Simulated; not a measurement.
# How long does CCSD(T) take for MgH2SeO?

MgH2SeO has 5 atoms, and is taken here as neutral and with spin multiplicity 1. A run at the CCSD(T)/def2-TZVPP level (139 basis functions) needed 31 s, on 2 threads of an Arm Neoverse V2. Every run below took under a minute.

Neighbour distances: Se–O 1.75 Å, Mg–O 1.78 Å, Se–H 1.48 Å, Mg–H 1.69 Å. Single points, run with an electronic-structure code. Settings: def2-TZVPP (139 functions). Each one ran with 2 threads of an Arm Neoverse V2.

| Method | Energy (hartree) | Correlation energy (hartree) | HOMO–LUMO gap (eV) | Wall time | Notes |
| --- | --- | --- | --- | --- | --- |
| PBE-D4 | −2677.52430 | – | – | 1.2 s |  |
| r²SCAN-D4 | −2678.01156 | – | – | 2.9 s |  |
| B3LYP-D4 | −2678.15410 | – | – | 1.9 s |  |
| PBE0-D4 | −2677.61545 | – | 4.40 | 1.7 s |  |
| ωB97M-V | −2677.91683 | – | – | 7.0 s |  |
| CCSD(T) | −2676.26539 | −0.75574 | – | 31 s | 11 frozen orbitals |

With matching settings and hardware, r²SCAN-D4 took about 2.4 times as long as PBE-D4, ωB97M-V about 5.8 times and CCSD(T) about 25 times.

The CCSD(T) run was launched with `dft run in.yaml --threads 2 --pin off --events-out ev --progress --plain --max-ram 4352MiB`.

Each time is the wall time of a single run on a shared host, where other jobs can slow it. The program was a development build of December 2026, and later builds may differ in speed. Unless noted, its times include a search for a lower state from other starts. Results belong to these settings; their convergence is not shown here.
